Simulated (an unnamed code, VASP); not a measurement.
# YIn15O23 at 5 levels of theory: results, times and hardware

The system is a supercell of composition YIn15O23. A run at the HSE06 level (39 atoms, 1×1×1 shifted k mesh) took 42 s in the unnamed code, on 8 threads of an Intel Xeon Platinum 8488C (Sapphire Rapids).

Cell: 39 atoms, edges of 8.910 Å, angles of 109.5°, 13.96 Å³ per atom. Single points with forces, computed with the unnamed code. Settings: no spin polarisation. Hardware for each run: 8 threads of an Intel Xeon Platinum 8488C (Sapphire Rapids).
- LDA (plane waves to 420 eV with PAW (an earlier set); 1×1×1 shifted mesh): 3.4 s; gap 1.56 eV, largest force 0.341 eV/Å
- PBE (plane waves to 420 eV with PAW (an earlier set); 2×2×2 shifted mesh): 9.5 s; gap 1.26 eV, largest force 0.573 eV/Å
- r²SCAN (plane waves to 500 eV with PAW (an earlier set); 1×1×1 shifted mesh): 5.6 s; gap 1.99 eV, largest force 0.183 eV/Å
- HSE06 (plane waves to 420 eV with PAW (an earlier set); 1×1×1 shifted mesh): 42 s; gap 2.56 eV, largest force 0.253 eV/Å

At the same numerical settings on the same kind of machine, HSE06 took about 12 times as long as LDA. No ratio to LDA is drawn for r²SCAN, since the runs differ in settings. From LDA to HSE06 the gap goes from 1.56 to 2.56 eV.

Cell: 39 atoms, edges of 8.910 Å, angles of 109.5°, 13.96 Å³ per atom. Its atoms' positions may differ from those above. Single points with forces, stress and fields on a grid, run with VASP 6.6.1. Settings: plane waves to 520 eV with PAW (In_d, O, Y_sv); a 1×1×1 k mesh; no spin polarisation.
- PBE: gap 2.77 eV, pressure 3.7 GPa, largest force 0.033 eV/Å
- PBE0 (PRECFOCK = Fast): gap 3.99 eV, pressure −3.1 GPa, largest force 0.178 eV/Å

From PBE to PBE0 the gap goes from 2.77 to 3.99 eV.

The HSE06 run was launched with `dft run input.yaml --threads 8 --pin off --max-ram 19783MiB --backend cpu --events-out ev --progress --plain --runs-dir out`.

Times are wall-clock times, each measured once on a host shared with other jobs, which makes it rough. The unnamed code was a development build of December 2026, and later builds may differ in speed. Gaps lie between the cell's highest filled and lowest empty level on the k mesh. The 1×1×1 mesh is coarse, and a denser one would cost more. Results belong to these settings; their convergence is not shown here.
